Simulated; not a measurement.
# How long does CCSD(T) take for C5H4O2?

C5H4O2 (SMILES O=c1ccocc1) has 11 atoms, and is taken here as neutral and with spin multiplicity 3, which need not be its ground state. A run at the CCSD(T)/def2-SVP level (118 basis functions) took 5.6 min, on 1 thread of an Intel Xeon Platinum 8488C (Sapphire Rapids). Every run below took under ten minutes.

Neighbour distances: C–O 1.22 to 1.35 Å, C–C 1.34 to 1.46 Å, C–H 1.08 Å. Single points, run with an electronic-structure code. Settings: unrestricted. Each one ran with 1 thread of an Intel Xeon Platinum 8488C (Sapphire Rapids).

| Method | Basis | Energy (hartree) | Correlation energy (hartree) | Wall time | Notes |
| --- | --- | --- | --- | --- | --- |
| PBE | def2-SVP (118 functions) | −342.57619 | – | 51 s |  |
| revPBE | def2-SVP (118 functions) | −342.87830 | – | 52 s |  |
| r²SCAN | def2-SVP (118 functions) | −342.78488 | – | 59 s |  |
| HF | def2-SVP (118 functions) | −341.00654 | – | 25 s |  |
| B3LYP | 6-31G* (113 functions) | −343.21603 | – | 35 s |  |
| MP2 | def2-SVP (118 functions) | −341.91887 | −0.91233 | 24 s | 7 frozen orbitals |
| CCSD(T) | def2-SVP (118 functions) | −342.02600 | −1.01946 | 5.6 min | 7 frozen orbitals |

No ratio to PBE/def2-SVP is drawn for the higher levels, because of different settings or searches for a lower state. ⟨S²⟩ of the unrestricted determinant reaches 2.34, against 2.00 for a pure spin state. MP2/def2-SVP gives 89 % of the correlation energy of CCSD(T)/def2-SVP.

The CCSD(T)/def2-SVP run was launched with `dft run input.yaml --threads 1 --pin off --max-ram 3480MiB --events-out events.jsonl --progress --plain --runs-dir runs`.

Each time is the wall time of a single run on a shared host, where other jobs can slow it. The program was a development build of December 2026, and later builds may differ in speed. Unless noted, its times include a search for a lower state from other starts. The results hold for the settings shown, and need not be converged.
